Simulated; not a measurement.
# What r²SCAN and HSE06 cost for Mg13O11

The system is a supercell of composition Mg13O11 with a charge of +1 per cell. A run at the HSE06 level (24 atoms, 1×1×1 shifted k mesh) finished in 15 s, on one NVIDIA H100 GPU and 4 threads of an AMD EPYC 7R13 (Zen 3). Every run below took under a minute.

Cell: 24 atoms, edges of 5.960, 5.960 and 8.940 Å, angles of 60°, 9.36 Å³ per atom. Single points with forces, populations and analysis of states, computed with an electronic-structure code. Settings: a 1×1×1 shifted k mesh; spin-polarised; symmetry off.
- r²SCAN (plane waves to 500 eV with PAW): 17 s on 4 threads of an AMD EPYC 7R13 (Zen 3); gap 1.42 eV, largest force 0.220 eV/Å, net moment 1.00 μB
- HSE06 (plane waves to 420 eV with PAW): 15 s on one NVIDIA H100 GPU and 4 threads of an AMD EPYC 7R13 (Zen 3); gap 1.84 eV, largest force 0.201 eV/Å, net moment 1.00 μB

No cost ratio is given, since the runs differ in hardware and settings. At one k point in this cell, the results of HSE06 may be off.

The HSE06 run was launched with `dft run in.yaml --threads 4 --pin off --max-ram 61750MiB --runs-dir r --events-out ev --progress --plain --backend cuda --devices 0, --max-vram 37GiB`.

Each time is the wall time of a single run on a shared host, where other jobs can slow it. Other jobs may have used the GPU too. The program was a development build of December 2026, and later builds may differ in speed. With spin, its times can include a search for a lower state. Gaps lie between the cell's highest filled and lowest empty level on the k mesh. The 1×1×1 mesh is coarse, and a denser one would cost more. The results hold for the settings shown, and need not be converged.
